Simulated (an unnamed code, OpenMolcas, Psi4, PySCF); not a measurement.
# P4: results and run times by method

P4 has 4 atoms, and is taken here with a charge of +1 and with spin multiplicity 2. A run at the CCSD(T)/def2-TZVPP level (168 basis functions) took 23 s in the unnamed code, on 4 threads of an Intel Xeon at 2.8 GHz, building on an earlier run.

Neighbour distances: P–P 2.17 to 2.41 Å. Single points, run with the unnamed code. Settings: unrestricted; no search from other starts; started from an earlier run. Each one ran with 4 threads of an Intel Xeon at 2.8 GHz.

| Method | Basis | Energy (hartree) | Correlation energy (hartree) | Wall time | Notes |
| --- | --- | --- | --- | --- | --- |
| PBE-D4 | def2-TZVP (148 functions) | −1364.58517 | – | 1.4 s |  |
| r²SCAN-D4 | def2-TZVP (148 functions) | −1365.08727 | – | 3.3 s | also forces |
| HF | def2-TZVP (148 functions) | −1362.72655 | – | 4.0 s |  |
| B3LYP-D4 | def2-TZVP (148 functions) | −1365.25367 | – | 2.4 s |  |
| PBE0-D4 | def2-TZVP (148 functions) | −1364.68095 | – | 2.8 s |  |
| r²SCAN0-D4 | def2-TZVP (148 functions) | −1365.06144 | – | 4.3 s |  |
| MP2 | def2-TZVP (148 functions) | −1363.26880 | −0.54224 | 2.3 s | 20 frozen orbitals |
| RPA@PBE | def2-TZVP (148 functions) | −1363.57077 | −0.89799 | 2.5 s | 20 frozen orbitals |
| CCSD(T) | def2-TZVPP (168 functions) | −1363.34406 | −0.61724 | 23 s | 20 frozen orbitals |

No ratio to PBE-D4/def2-TZVP is drawn for the higher levels, because of different settings or a start from an earlier run.

Another geometry was used too. Neighbour distances: P–P 2.18 Å. Single points, computed with Psi4 1.11. Settings: def2-SVPD (96 functions); unrestricted.

| Method | Energy (hartree) | Correlation energy (hartree) | Notes |
| --- | --- | --- | --- |
| PBE | −1364.08052 | – | also forces |
| r²SCAN | −1364.59467 | – |  |
| HF | −1362.23060 | – | also forces |
| ωB97M-V | −1364.62234 | – |  |
| DSD-PBEP86 | −1363.48132 | – | 20 frozen orbitals; density fitting for correlation |
| MP2 | −1362.68162 | −0.45102 | 20 frozen orbitals |
| MP3 | −1362.70383 | −0.47323 | 20 frozen orbitals |
| CCSD(T) | −1362.74188 | −0.51128 | 20 frozen orbitals |

MP2 gives 88 % of the correlation energy of CCSD(T).

The geometry is the same as just above. Single points, run with PySCF 2.14.0. Settings: def2-SVPD (96 functions); unrestricted. Each run used 1 thread of an Intel Xeon 6975P-C (Granite Rapids).

| Method | Energy (hartree) | Correlation energy (hartree) | Notes |
| --- | --- | --- | --- |
| PBE | −1364.08052 | – |  |
| r²SCAN | −1364.59465 | – |  |
| B3LYP | −1364.74403 | – |  |
| B2PLYP | −1364.16787 | – | 20 frozen orbitals |
| CCSD(T) | −1362.74188 | −0.51128 | 20 frozen orbitals |

The geometry is the same as just above. Single points, computed with OpenMolcas 26.06. Settings: def2-SVPD (96 functions); unrestricted. Each run used 1 thread of an Arm Neoverse V2.

| Method | Energy (hartree) |
| --- | --- |
| PBE | −1364.08052 |
| r²SCAN | −1364.59464 |
| HF | −1362.23060 |
| PBE0 | −1364.18216 |

The CCSD(T)/def2-TZVPP run was launched with `dft run in.yaml --threads 4 --pin off --events-out ev --progress --plain --max-ram 3916MiB`.

Times are wall-clock times, each measured once on a host shared with other jobs, which makes it rough. The unnamed code was a development build of December 2026, and later builds may differ in speed. Results belong to these settings; their convergence is not shown here.
